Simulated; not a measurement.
# CHAlCaFO: results and run times by method

CHAlCaFO has 6 atoms, and is taken here with a charge of −1 and with spin multiplicity 1. A run at the r²SCAN-D4/def2-SVPD level (125 basis functions) needed 3.9 s, on 2 threads of an Arm Neoverse V1. Every run below took under ten seconds.

Neighbour distances include: Ca–Al 2.72 Å, Ca–O 2.34 Å, Ca–C 3.12 Å, Al–F 1.79 Å. Single points, computed with an electronic-structure code. Hardware for each run: 2 threads of an Arm Neoverse V1.
- r²SCAN-D4 (def2-SVPD, 125 functions; no search from other starts): 3.9 s; energy −1133.34623 hartree
- HF (STO-3G, 38 functions): 0.22 s; energy −1118.62943 hartree

No cost ratio is given, since the runs differ in settings.

The r²SCAN-D4/def2-SVPD run was launched with `dft run input.yaml --threads 2 --pin off --max-ram 4350MiB --events-out events.jsonl --progress --plain --runs-dir runs`.

Times are wall-clock times, each measured once on a host shared with other jobs, which makes it rough. The times of the program are those of a development build of December 2026. Unless noted, its times include a search for a lower state from other starts. Results belong to these settings; their convergence is not shown here.
